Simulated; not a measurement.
# How long does CCSDT(Q) take for CoSi?

CoSi has 2 atoms, and is taken here with a charge of +1 and with spin multiplicity 5, which need not be its ground state. A run at the CCSDT(Q)/def2-SVP level (49 basis functions) finished in 2.9 min, on 1 thread of an Arm Neoverse V1. Every run below took under five minutes.

Neighbour distances: Co–Si 2.36 Å. Single points, run with an electronic-structure code. Settings: unrestricted.

| Method | Basis | Energy (hartree) | Correlation energy (hartree) | Wall time | Hardware | Notes |
| --- | --- | --- | --- | --- | --- | --- |
| PBE | def2-SVP (49 functions) | −1671.20816 | – | 43 s | 1 thread, Arm Neoverse V1 |  |
| B97M-V | def2-SVP (49 functions) | −1671.22444 | – | 3.2 min | 1 thread, Arm Neoverse V1 |  |
| r²SCAN | def2-SVP (49 functions) | −1671.55391 | – | 88 s | 1 thread, Arm Neoverse V1 | also forces |
| HF | def2-SVP (49 functions) | −1669.73529 | – | 13 s | 1 thread, Arm Neoverse V1 |  |
| B3LYP | def2-SVP (49 functions) | −1671.65027 | – | 23 s | 1 thread, Arm Neoverse V1 |  |
| BHLYP | def2-SVP (49 functions) | −1671.56227 | – | 41 s | 1 thread, Arm Neoverse V1 |  |
| ωB97M-V | def2-SVP (49 functions) | −1671.49309 | – | 3.5 min | 1 thread, Arm Neoverse V1 | also forces |
| B2PLYP | def2-SVP (49 functions) | −1671.15016 | – | 48 s | 1 thread, Arm Neoverse V1 | 14 frozen orbitals |
| MP2 | def2-SVP (49 functions) | −1670.06568 | −0.37394 | 0.48 s | 1 thread, Arm Neoverse V1 | no frozen orbitals; no search from other starts |
| RPA@PBE | def2-SVP (49 functions) | −1670.08024 | −0.44290 | 36 s | 1 thread, Arm Neoverse V1 | 14 frozen orbitals |
| RPA@PBE | def2-TZVPP (106 functions) | −1670.52319 | −0.60538 | 34 s | 1 × NVIDIA H100 + 2 threads, AMD EPYC 7R13 (Zen 3) | 14 frozen orbitals |
| BCCD(T) | def2-SVP (49 functions) | −1669.95175 | −0.26001 | 14 s | 1 thread, Arm Neoverse V1 | 14 frozen orbitals; no search from other starts; also forces |
| CCSDT(Q) | def2-SVP (49 functions) | −1669.96515 | −0.22986 | 2.9 min | 1 thread, Arm Neoverse V1 | 14 frozen orbitals |

No ratio to PBE/def2-SVP is drawn for the higher levels, because of different hardware or settings or searches for a lower state. ⟨S²⟩ of the unrestricted determinant reaches 6.40, against 6.00 for a pure spin state. The T1 diagnostic reaches 0.092, so coupled cluster is less dependable here than usual.

The CCSDT(Q)/def2-SVP run was launched with `dft run in.yaml --threads 1 --pin off --events-out ev --progress --plain --max-ram 2393MiB`.

Times are wall-clock times, each measured once on a host shared with other jobs, which makes it rough. Other jobs may have used the GPU too. The times of the program are those of a development build of December 2026. Unless noted, its times include a search for a lower state from other starts. Results belong to these settings; their convergence is not shown here.
